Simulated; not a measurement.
What PBE and CCSD(T) cost for C2H4FO

C2H4FO has 8 atoms, and is taken here as neutral and with spin multiplicity 2. A run at the CCSD(T)/def2-TZVPP level (180 basis functions) took 3.4 min, on 4 threads of an Arm Neoverse N1.

Neighbour distances: C–F 1.38 Å, C–O 1.17 Å, C–H 1.09 to 1.12 Å. No bond of normal length joins CH3F and CHO, which come within 2.39 Å. Single points, run with an electronic-structure code. Settings: unrestricted. Each one ran with 4 threads of an Arm Neoverse N1.

Method     Basis                       Energy (hartree)  Correlation energy (hartree)  Wall time  Notes
LDA        def2-TZVPP (180 functions)  −251.77624        –                             1.2 s
PBE-D4     def2-TZVPP (180 functions)  −253.42867        –                             2.4 s
B97M-V     def2-TZVPP (180 functions)  −253.64223        –                             10 s
r²SCAN-D4  def2-TZVPP (180 functions)  −253.57737        –                             4.5 s
HF         STO-3G (24 functions)       −248.90090        –                             0.20 s
B3LYP-D4   def2-TZVPP (180 functions)  −253.71898        –                             2.8 s
PBE0-D4    def2-TZVPP (180 functions)  −253.43183        –                             3.4 s
ωB97M-V    def2-TZVPP (180 functions)  −253.61526        –                             9.0 s
B2PLYP     def2-TZVPP (180 functions)  −253.53464        –                             4.7 s      4 frozen orbitals
MP2        def2-QZVPP (348 functions)  −253.27660        −0.86251                      19 s       4 frozen orbitals
RPA@PBE    def2-TZVPP (180 functions)  −253.63004        −1.27299                      4.7 s      4 frozen orbitals
CCSD(T)    def2-TZVPP (180 functions)  −253.25526        −0.85281                      3.4 min    4 frozen orbitals

No ratio to PBE-D4/def2-TZVPP is drawn for the higher levels, because of different settings or searches for a lower state.

The CCSD(T)/def2-TZVPP run was launched with:
    dft run in.yaml --threads 4 --pin off --events-out ev --progress --plain --max-ram 9574MiB

Times are wall-clock times, each measured once on a host shared with other jobs, which makes it rough. The times of the program are those of a development build of December 2026. Unless noted, its times include a search for a lower state from other starts. Results belong to these settings; their convergence is not shown here.
